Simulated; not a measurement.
# Timings for In3Sb: PBE and r²SCAN

The system is a crystal of composition In3Sb. A relaxation of cell and atoms at the r²SCAN level (8 atoms, 6×6×6 k mesh) took 99 s, on 1 thread of an Intel Xeon 6975P-C (Granite Rapids).

Starting cell: 8 atoms, space group Pm-3n, edges of 6.133 Å, angles of 90°, 28.83 Å³ per atom. Relaxation of cell and atoms, run with an electronic-structure code. Settings: plane waves to 500 eV with PAW; a 6×6×6 k mesh; no spin polarisation. r²SCAN took 99 s on 1 thread of an Intel Xeon 6975P-C (Granite Rapids). Result: relaxed volume 28.06 Å³/atom, no gap.

Starting cell: 8 atoms, space group Pm-3n, edges of 5.880 Å, angles of 90°, 25.41 Å³ per atom. Relaxation of cell and atoms, run with an electronic-structure code. Settings: plane waves to 420 eV with PAW; a 3×3×3 k mesh; no spin polarisation. PBE took 11 s on 1 thread of an Arm Neoverse V2. Result: relaxed volume 29.31 Å³/atom, no gap.

The r²SCAN run was launched with `dft run input.yaml --threads 1 --pin off --max-ram 2560MiB --backend cpu --events-out ev --progress --plain --runs-dir out`.

Each time is the wall time of a single run on a shared host, where other jobs can slow it. The times of the program are those of a development build of December 2026. The results hold for the settings shown, and need not be converged.
